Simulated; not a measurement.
# The cost of calculations on Al2H3S

Al2H3S has 6 atoms, and is taken here with a charge of −1 and with spin multiplicity 1. A run at the CCSD(T)/def2-TZVPPD level (198 basis functions) needed 20 s, on 2 threads of an Intel Xeon Platinum 8488C (Sapphire Rapids).

Neighbour distances: Al–S 2.22 to 2.31 Å, Al–Al 2.50 Å, Al–H 1.62 to 1.63 Å. Single points, computed with an electronic-structure code. Settings: def2-TZVPPD (198 functions). Each run used 2 threads of an Intel Xeon Platinum 8488C (Sapphire Rapids).

| Method | Energy (hartree) | Correlation energy (hartree) | HOMO–LUMO gap (eV) | Wall time | Notes |
| --- | --- | --- | --- | --- | --- |
| PBE-D4 | −884.54071 | – | – | 1.6 s |  |
| r²SCAN-D4 | −884.90478 | – | – | 2.9 s |  |
| B3LYP-D4 | −885.05913 | – | – | 2.4 s |  |
| PBE0-D4 | −884.61960 | – | 3.68 | 2.5 s |  |
| ωB97M-V | −884.91928 | – | – | 7.0 s |  |
| CCSD(T) | −883.63474 | −0.41430 | – | 20 s | 15 frozen orbitals |

At the same numerical settings on the same kind of machine, r²SCAN-D4 took about 1.8 times as long as PBE-D4, ωB97M-V about 4.4 times and CCSD(T) about 12 times.

The CCSD(T) run was launched with `dft run in.yaml --threads 2 --pin off --events-out ev --progress --plain --max-ram 4352MiB`.

Times are wall-clock times, each measured once on a host shared with other jobs, which makes it rough. The program was a development build of December 2026, and later builds may differ in speed. Unless noted, its times include a search for a lower state from other starts. Results belong to these settings; their convergence is not shown here.
